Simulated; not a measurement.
# The cost of calculations on ZnSi18N24

The system is a supercell of composition ZnSi18N24 with a charge of +2 per cell. A run at the HSE06 level (43 atoms, 1×1×1 shifted k mesh) took 10 s, on one NVIDIA GB300 GPU and 8 threads of an Arm Neoverse V2. Every run below took under a minute.

Cell: 43 atoms, edges of 7.625, 7.625 and 8.731 Å, angles of 90°, 90° and 120°, 10.22 Å³ per atom. Single point with forces, populations and analysis of states, run with an electronic-structure code. Settings: plane waves to 420 eV with PAW; a 1×1×1 shifted k mesh; no spin polarisation; symmetry off. HSE06 took 10 s on one NVIDIA GB300 GPU and 8 threads of an Arm Neoverse V2. Result: gap 4.64 eV, largest force 0.087 eV/Å.

Starting cell: 43 atoms, edges of 7.625, 7.625 and 8.731 Å, angles of 90°, 90° and 120°, 10.22 Å³ per atom. Its atoms' positions may differ from those above. Relaxation of the atoms, computed with an electronic-structure code. Further output: populations. Settings: plane waves to 420 eV with PAW; a 1×1×1 shifted k mesh; no spin polarisation; symmetry off. PBEsol took 11 s on one NVIDIA GB300 GPU and 8 threads of an Arm Neoverse V2. Result: gap 3.08 eV.

Each time is the wall time of a single run on a host shared with other jobs, which makes it rough. Other jobs may have used the GPU too. The program was a development build of December 2026, and later builds may differ in speed. Gaps lie between the cell's highest filled and lowest empty level on the k mesh. The 1×1×1 mesh is coarse, and a denser one would cost more. The results hold for the settings shown, and need not be converged.
